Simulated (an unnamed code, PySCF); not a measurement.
# How long does CCSD(T) take for C4H11InS?

C4H11InS has 17 atoms, and is taken here as neutral and with spin multiplicity 1. A run at the CCSD(T)/def2-SVP level (155 basis functions) took 2.1 min in PySCF, on 4 threads of an AMD EPYC 9R45 (Zen 5). Every run below took under five minutes.

Neighbour distances include: In–S 2.43 Å, In–C 2.17 to 2.18 Å, C–C 1.52 Å, S–H 1.35 Å. Single points, run with PySCF 2.14.0. Settings: density fitting; core potential. Each run used 4 threads of an AMD EPYC 9R45 (Zen 5).

| Method | Basis | Energy (hartree) | Correlation energy (hartree) | HOMO–LUMO gap (eV) | Dipole (D) | Wall time | Notes |
| --- | --- | --- | --- | --- | --- | --- | --- |
| PBE-D4 | def2-TZVPP (370 functions) | −747.08439 | – | 4.12 | 2.67 | 18 s |  |
| SVWN5 | def2-TZVPP (370 functions) | −744.27679 | – | 4.01 | 2.64 | 14 s |  |
| r²SCAN-D4 | def2-TZVPP (370 functions) | −747.41798 | – | 4.61 | 2.79 | 29 s |  |
| B3LYP-D4 | def2-TZVPP (370 functions) | −747.59073 | – | 5.47 | 2.77 | 13 s |  |
| PBE0-D4 | def2-TZVPP (370 functions) | −747.14560 | – | 5.97 | 2.82 | 13 s |  |
| ωB97M-V | def2-TZVPP (370 functions) | −747.29506 | – | 9.55 | 2.81 | 69 s |  |
| PBE-QIDH | def2-TZVPP (370 functions) | −746.82451 | – | – | – | 14 s | 13 frozen orbitals |
| MP2 | def2-TZVPP (370 functions) | −745.89288 | −1.18575 | – | – | 5.7 s | 13 frozen orbitals |
| CCSD(T) | def2-SVP (155 functions) | −745.30520 | −0.91480 | – | – | 2.1 min | 13 frozen orbitals |

On like hardware and at like settings, ωB97M-V/def2-TZVPP took about 3.8 times as long as PBE-D4/def2-TZVPP, PBE-QIDH/def2-TZVPP about 0.80 times and MP2/def2-TZVPP about 0.32 times. A ratio under one can come from fewer iterations or a quieter host. No ratio to PBE-D4/def2-TZVPP is drawn for CCSD(T)/def2-SVP, since the runs differ in settings.

Neighbour distances include: In–S 2.43 Å, In–C 2.17 to 2.18 Å, C–C 1.52 Å, S–H 1.35 Å. Single points, computed with the unnamed code. Settings: core potential. Each one ran with 8 threads of an AMD EPYC 7R43 (Zen 3).

| Method | Basis | Energy (hartree) | Dipole (D) | Notes |
| --- | --- | --- | --- | --- |
| PBE-D4 | def2-TZVPP | −747.08422 | 2.67 | also forces |
| r²SCAN-D4 | def2-TZVPP | −747.41782 | 2.79 | also forces |
| B3LYP-D4 | def2-TZVPP | −747.59060 | 2.78 | also forces |
| B2PLYP | def2-TZVPP | −746.97253 | – |  |
| MP2 | def2-TZVPP | −745.89315 | – |  |
| CCSD(T) | def2-SVP (142 functions) | −745.30492 | – |  |

The CCSD(T)/def2-SVP (PySCF) run was launched with `python input.py`.

Each time is the wall time of a single run on a shared host, where other jobs can slow it. The results hold for the settings shown, and need not be converged.
